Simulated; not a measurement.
# AlSiH4Se at 6 levels of theory: results, times and hardware

AlSiH4Se has 7 atoms, and is taken here with a charge of +1 and with spin multiplicity 1. A run at the CCSD(T)/def2-TZVPP level (188 basis functions) needed 55 s, on 2 threads of an Arm Neoverse V1. Every run below took under a minute.

Neighbour distances include: Si–Se 2.51 Å, Al–Si 2.43 Å, Se–H 1.47 to 1.48 Å, Si–H 1.53 Å. Single points, computed with an electronic-structure code. Settings: def2-TZVPP (188 functions). Each run used 2 threads of an Arm Neoverse V1.
- PBE-D4: 2.2 s; energy −2934.93857 hartree
- r²SCAN-D4: 5.5 s; energy −2935.50784 hartree
- B3LYP-D4: 3.4 s; energy −2935.67033 hartree
- PBE0-D4: 3.6 s; energy −2935.06109 hartree, HOMO–LUMO gap 4.22 eV
- ωB97M-V: 12 s; energy −2935.39353 hartree
- CCSD(T) (19 frozen orbitals): 55 s; energy −2933.25394 hartree, correlation energy −0.51970 hartree

With matching settings and hardware, r²SCAN-D4 took about 2.5 times as long as PBE-D4, ωB97M-V about 5.5 times and CCSD(T) about 25 times.

The CCSD(T) run was launched with `dft run in.yaml --threads 2 --pin off --events-out ev --progress --plain --max-ram 4352MiB`.

Times are wall-clock times, each measured once on a shared host, where other jobs can slow it. The times of the program are those of a development build of December 2026. Unless noted, its times include a search for a lower state from other starts. The results hold for the settings shown, and need not be converged.
